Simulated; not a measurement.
The cost of calculations on Al4B3Sb

The system is a periodic cell of composition Al4B3Sb. A run at the r²SCAN level (8 atoms, 10×10×4 k mesh) needed 4.3 min, on 1 thread of an Intel Xeon Platinum 8488C (Sapphire Rapids).

Cell: 8 atoms, edges of 3.534, 3.534 and 10.357 Å, angles of 99.7°, 99.7° and 60°, 13.74 Å³ per atom. Single points with forces, stress, bands on a path, DOS, Bader charges and populations, computed with an electronic-structure code. Settings: a 10×10×4 k mesh; no spin polarisation. Each one ran with 1 thread of an Intel Xeon Platinum 8488C (Sapphire Rapids).

Method  Basis        Gap (eV)  Pressure (GPa)  Largest force (eV/Å)  Wall time  Notes
PBE     PAW, 420 eV  none      0.0             0.002                 2.8 min
r²SCAN  PAW, 500 eV  none      −1.6            0.074                 4.3 min    also fields on a grid

No ratio is drawn from the two times, since the runs differ in settings.

The r²SCAN run was launched with:
    dft run input.yaml --threads 1 --pin off --max-ram 2560MiB --backend cpu --events-out ev --progress --plain --runs-dir out

Each time is the wall time of a single run on a host shared with other jobs, which makes it rough. The times of the program are those of a development build of December 2026. Results belong to these settings; their convergence is not shown here.
